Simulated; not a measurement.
# C22H16F6S4 at 2 levels of theory: results, times and hardware

C22H16F6S4 has 48 atoms, and is taken here with a charge of −1 and with spin multiplicity 2. A run at the PBE0-D4/def2-SVP level (544 basis functions) finished in 9.0 s, on one NVIDIA H100 GPU and 2 threads of an AMD EPYC 7R13 (Zen 3). Every run below took under ten seconds.

Neighbour distances: C–S 1.73 to 1.75 Å, C–F 1.35 to 1.36 Å, C–C 1.38 to 1.50 Å, C–H 1.10 to 1.11 Å. Single points, computed with an electronic-structure code. Settings: def2-SVP (544 functions); unrestricted; no search from other starts; density fitting. Each run used one NVIDIA H100 GPU and 2 threads of an AMD EPYC 7R13 (Zen 3).
- PBE-D4 (started from an earlier run): 7.0 s; energy −3036.11144 hartree
- PBE0-D4: 9.0 s; energy −3036.29177 hartree

No cost ratio is given, since the runs differ in settings. The highest filled level lies above zero in at least one run, where the extra charge is then held only by the finite basis.

The PBE0-D4 run was launched with `dft run in.yaml --threads 2 --pin off --events-out ev --progress --plain --max-ram 22528MiB --backend cuda --devices 0, --max-vram 18GiB`.

Each time is the wall time of a single run on a host shared with other jobs, which makes it rough. Other jobs may have used the GPU too. The program was a development build of December 2026, and later builds may differ in speed. The results hold for the settings shown, and need not be converged.
